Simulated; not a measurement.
# Timings for In16P15H: PBE, HSE06 and more

The system is a supercell of composition In16P15H. A run at the HSE06 level (32 atoms, 1×1×1 shifted k mesh) took 58 s, on 8 threads of an Intel Xeon Platinum 8259CL (Cascade Lake), building on an earlier run.

Cell: 32 atoms, edges of 10.233 Å, angles of 109.5°, 25.78 Å³ per atom. Single points with forces, computed with an electronic-structure code. Settings: a 1×1×1 shifted k mesh; no spin polarisation. Hardware for each run: 8 threads of an Intel Xeon Platinum 8259CL (Cascade Lake).
- PBE (plane waves to 550 eV with PAW (an earlier set)): 8.6 s; gap 1.33 eV, largest force 0.025 eV/Å
- r²SCAN (plane waves to 500 eV with PAW (an earlier set)): 9.9 s; gap 1.58 eV, largest force 0.081 eV/Å
- HSE06 (plane waves to 420 eV with PAW (an earlier set); started from an earlier run; also populations and analysis of states): 58 s; largest force 0.143 eV/Å

No ratio to PBE is drawn for r²SCAN or HSE06, since the runs differ in settings. At one k point in this cell, the results of HSE06 may be off.

The HSE06 run was launched with `dft run input.yaml --threads 8 --pin off --max-ram 18841MiB --backend cpu --events-out ev --progress --plain --runs-dir out`.

Times are wall-clock times, each measured once on a shared host, where other jobs can slow it. The times of the program are those of a development build of December 2026. Gaps lie between the cell's highest filled and lowest empty level on the k mesh. The 1×1×1 mesh is coarse, and a denser one would cost more. The results hold for the settings shown, and need not be converged.
